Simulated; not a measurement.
# How long does CCSD(T) take for C6H10O?

C6H10O has 17 atoms, and is taken here with a charge of −1 and with spin multiplicity 2. A run at the CCSD(T)/def2-SVP level (148 basis functions) took 26 s, on 8 threads of an Arm Neoverse V2. Every run below took under a minute.

Neighbour distances: C–O 1.28 Å, C–C 1.51 to 1.53 Å, C–H 1.10 to 1.13 Å. Single points, run with an electronic-structure code. Settings: def2-SVP (148 functions); unrestricted. Each run used 8 threads of an Arm Neoverse V2.

| Method | Energy (hartree) | Correlation energy (hartree) | Wall time | Notes |
| --- | --- | --- | --- | --- |
| PBE | −309.22023 | – | 2.7 s |  |
| SVWN5 | −306.90250 | – | 1.5 s |  |
| r²SCAN | −309.43498 | – | 3.9 s |  |
| HF | −307.59581 | – | 0.95 s |  |
| B3LYP | −309.61862 | – | 1.9 s |  |
| PBE0-D4 | −309.27172 | – | 1.8 s |  |
| ωB97M-V | −309.46043 | – | 6.6 s |  |
| B2PLYP | −309.26535 | – | 2.4 s | 7 frozen orbitals |
| MP2 | −308.61661 | −1.02078 | 1.1 s | 7 frozen orbitals |
| RPA@PBE | −309.19277 | −1.66304 | 4.8 s | 7 frozen orbitals |
| CCSD(T) | −308.72197 | −1.12614 | 26 s | 7 frozen orbitals |

No ratio to PBE is drawn for the higher levels, because of different settings or searches for a lower state. MP2 gives 91 % of the correlation energy of CCSD(T).

The CCSD(T) run was launched with `dft run in.yaml --threads 8 --pin off --max-ram 17400MiB --events-out events.jsonl --progress --plain --runs-dir runs`.

Each time is the wall time of a single run on a host shared with other jobs, which makes it rough. The program was a development build of December 2026, and later builds may differ in speed. Unless noted, its times include a search for a lower state from other starts. Results belong to these settings; their convergence is not shown here.
